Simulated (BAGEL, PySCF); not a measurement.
# BPH5Br: results and run times by method

BPH5Br (SMILES [PH3+][BH2-]Br) has 8 atoms, and is taken here as neutral and with spin multiplicity 3, which need not be its ground state. A run at the MP2/6-311G** level (118 basis functions) finished in 11 s in PySCF, on 1 thread of an Arm Neoverse V1. Every run below took under a minute.

Neighbour distances: B–Br 2.00 Å, B–P 1.92 Å, P–H 1.38 to 1.40 Å, B–H 1.18 Å. Single point, run with PySCF 2.14.0. Settings: 6-311G** (118 functions); unrestricted. MP2 (15 frozen orbitals) took 11 s on 1 thread of an Arm Neoverse V1. Result: energy −2941.00189 hartree, correlation energy −0.52121 hartree.

The geometry is the same as above. Single point, run with BAGEL 1.2.2. Settings: cc-pVDZ (84 functions); unrestricted; density fitting with qzvpp-jkfit. HF took 6.6 s on 1 thread of an Arm Neoverse V2. Result: energy −2940.47828 hartree, dipole 2.36 D.

The MP2/6-311G** run was launched with `OMP_NUM_THREADS=1 python run.py`.

Times are wall-clock times, each measured once on a shared host, where other jobs can slow it. The results hold for the settings shown, and need not be converged.
